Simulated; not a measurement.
The cost of calculations on C3H4O

C3H4O (SMILES C=C1CO1) has 8 atoms, and is taken here as neutral and with spin multiplicity 1. A run at the CCSD(T)/def2-TZVPP level (180 basis functions) finished in 46 s, on 2 threads of an Arm Neoverse V1.

Neighbour distances: C–O 1.35 to 1.46 Å, C–C 1.31 to 1.43 Å, C–H 1.08 to 1.09 Å. Single points, run with an electronic-structure code. Each one ran with 2 threads of an Arm Neoverse V1.

Method      Basis                       Energy (hartree)  Correlation energy (hartree)  HOMO–LUMO gap (eV)  Dipole (D)  Wall time  Notes
LDA         def2-TZVPP (180 functions)  −190.32171        –                             5.45                –           1.0 s
BLYP-D4     def2-TZVPP (180 functions)  −191.89337        –                             5.46                –           1.6 s
B97M-V      def2-TZVPP (180 functions)  −191.92516        –                             6.09                –           8.0 s
r²SCAN-D4   def2-TZVPP (180 functions)  −191.83642        –                             6.00                1.61        4.1 s      also forces
HSE06-D4    def2-TZVPP (180 functions)  −191.71365        –                             6.98                –           2.4 s
PBE0-D4     def2-TZVPP (180 functions)  −191.72402        –                             7.77                –           2.3 s
r²SCAN0-D4  def2-TZVPP (180 functions)  −191.80897        –                             8.09                –           3.9 s
PBE-QIDH    def2-TZVPP (180 functions)  −191.68565        –                             –                   –           3.8 s      4 frozen orbitals
MP2         def2-QZVPP (348 functions)  −191.55635        −0.76444                      –                   –           15 s       4 frozen orbitals
RPA@PBE     def2-TZVPP (180 functions)  −191.88024        −1.13935                      –                   –           3.7 s      4 frozen orbitals
CCSD(T)     def2-TZVPP (180 functions)  −191.55242        −0.76913                      –                   –           46 s       4 frozen orbitals

At the same numerical settings on the same kind of machine, PBE-QIDH/def2-TZVPP took about 3.8 times as long as LDA/def2-TZVPP, RPA@PBE/def2-TZVPP about 3.7 times and CCSD(T)/def2-TZVPP about 46 times. No ratio to LDA/def2-TZVPP is drawn for r²SCAN-D4/def2-TZVPP or MP2/def2-QZVPP, since the runs differ in settings.

The CCSD(T)/def2-TZVPP run was launched with:
    dft run in.yaml --threads 2 --pin off --events-out ev --progress --plain --max-ram 4352MiB

Times are wall-clock times, each measured once on a shared host, where other jobs can slow it. The program was a development build of December 2026, and later builds may differ in speed. Unless noted, its times include a search for a lower state from other starts. Results belong to these settings; their convergence is not shown here.
